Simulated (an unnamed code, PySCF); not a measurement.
# C3H7GeN3: results and run times by method

C3H7GeN3 (SMILES Cc1c[n]([GeH3])nn1) has 14 atoms, and is taken here as neutral and with spin multiplicity 1. A TDDFT calculation at the PBE0/def2-SVPD level (214 basis functions) finished in 17 s in PySCF, on 1 thread of an AMD EPYC 9R45 (Zen 5).

Neighbour distances include: Ge–N 1.84 Å, N–N 1.28 to 1.34 Å, C–N 1.35 Å, C–C 1.38 to 1.48 Å. TDDFT calculations with polarisability, computed with PySCF 2.14.0 (with in-house routines). Settings: def2-SVPD (214 functions); density fitting. Each run used 1 thread of an AMD EPYC 9R45 (Zen 5).
- KT3 (6 singlets and 5 triplets; Tamm–Dancoff): 20 s; lowest singlet excitation 5.25 eV, HOMO–LUMO gap 5.03 eV
- PBE0 (6 singlets and 2 triplets): 17 s; lowest singlet excitation 5.59 eV, HOMO–LUMO gap 7.03 eV

No ratio is drawn from the two times, since the runs differ in settings.

Another geometry was used too. Neighbour distances include: Ge–N 1.84 Å, N–N 1.27 to 1.34 Å, C–N 1.35 Å, C–C 1.38 to 1.48 Å. Single point, computed with the unnamed code. Settings: def2-SVP (151 functions); no search from other starts; r²SCAN-D4 on 4 threads of an Arm Neoverse V1. Result: energy −2359.11937 hartree.

The r²SCAN-D4/def2-SVP run was launched with `dft run input.yaml --threads 4 --pin off --max-ram 7830MiB --events-out events.jsonl --progress --plain --runs-dir runs`.

Each time is the wall time of a single run on a host shared with other jobs, which makes it rough. The unnamed code was a development build of December 2026. Results belong to these settings; their convergence is not shown here.
